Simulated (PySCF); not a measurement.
# C5H7Cl3: results and run times by method

C5H7Cl3 (SMILES CC=CCC(Cl)(Cl)Cl) has 15 atoms, and is taken here as neutral and with spin multiplicity 1. An NMR calculation at the PBE0/pcSseg-1 level (192 basis functions) needed 37 s in PySCF, on 1 thread of an Intel Xeon Platinum 8488C (Sapphire Rapids). Every run below took under a minute.

Neighbour distances: C–Cl 1.78 Å, C–C 1.32 to 1.52 Å, C–H 1.08 to 1.09 Å. NMR calculations, run with PySCF 2.14.0 (with in-house routines). Settings: density fitting. Each run used 1 thread of an Intel Xeon Platinum 8488C (Sapphire Rapids).
- HSE06 (MINI, 59 functions): 12 s; mean C shielding 147.2 ppm, mean H shielding 27.35 ppm, HOMO–LUMO gap 6.73 eV
- PBE0 (pcSseg-1, 192 functions; also field gradients and fields on a grid): 37 s; mean C shielding 93.3 ppm, mean H shielding 28.23 ppm, HOMO–LUMO gap 6.85 eV

No cost ratio is given, since the runs differ in settings.

Each time is the wall time of a single run on a host shared with other jobs, which makes it rough. Results belong to these settings; their convergence is not shown here.
